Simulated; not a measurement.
# In5Ga11N16: results and run times by method

The system is a periodic cell of composition In5Ga11N16. A run at the HSE06 level (64 atoms, 1×1×1 k mesh) took 3.8 min, on 7 threads of an Arm Neoverse V2.

Cell: 64 atoms, space group P1, edges of 9.299 Å, angles of 90°, 12.56 Å³ per atom. Single point with forces, populations and analysis of states, computed with an electronic-structure code. Settings: plane waves to 420 eV with PAW; a 1×1×1 k mesh; no spin polarisation. HSE06 took 3.8 min on 7 threads of an Arm Neoverse V2. Result: gap 1.98 eV, largest force 0.137 eV/Å.

Starting cell: 64 atoms, space group P1, edges of 9.299 Å, angles of 90°, 12.56 Å³ per atom. Its atoms' positions may differ from those above. Relaxation of the atoms and part of the cell, computed with an electronic-structure code. Further output: populations. Settings: plane waves to 420 eV with PAW; a 1×1×1 shifted k mesh; no spin polarisation. PBEsol took 28 s on 7 threads of an Arm Neoverse V2. Result: relaxed volume 12.56 Å³/atom, gap 3.02 eV.

Each time is the wall time of a single run on a host shared with other jobs, which makes it rough. The times of the program are those of a development build of December 2026. Gaps are read on the k mesh, which can miss the band edges. Results belong to these settings; their convergence is not shown here.
